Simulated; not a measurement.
The cost of calculations on Sr3Y

The system is a crystal of composition Sr3Y. A relaxation of cell and atoms at the r²SCAN level (4 atoms, 4×4×4 k mesh) took 82 s, on 1 thread of an Intel Xeon Platinum 8259CL (Cascade Lake). Every run below took under five minutes.

Starting cell: 4 atoms, space group Pm-3m, edges of 4.955 Å, angles of 90°, 30.41 Å³ per atom. Relaxations of cell and atoms, computed with an electronic-structure code. Settings: a 4×4×4 k mesh; no spin polarisation. Each run used 1 thread of an Intel Xeon Platinum 8259CL (Cascade Lake).

Method  Basis        Relaxed volume (Å³/atom)  Gap (eV)  Wall time
PBE     PAW, 420 eV  47.11                     none      21 s
r²SCAN  PAW, 500 eV  48.69                     none      82 s

No ratio is drawn from the two times, since the runs differ in settings.

The r²SCAN run was launched with:
    dft run input.yaml --threads 1 --pin off --max-ram 2560MiB --backend cpu --events-out ev --progress --plain --runs-dir out

Times are wall-clock times, each measured once on a host shared with other jobs, which makes it rough. The times of the program are those of a development build of December 2026. Results belong to these settings; their convergence is not shown here.
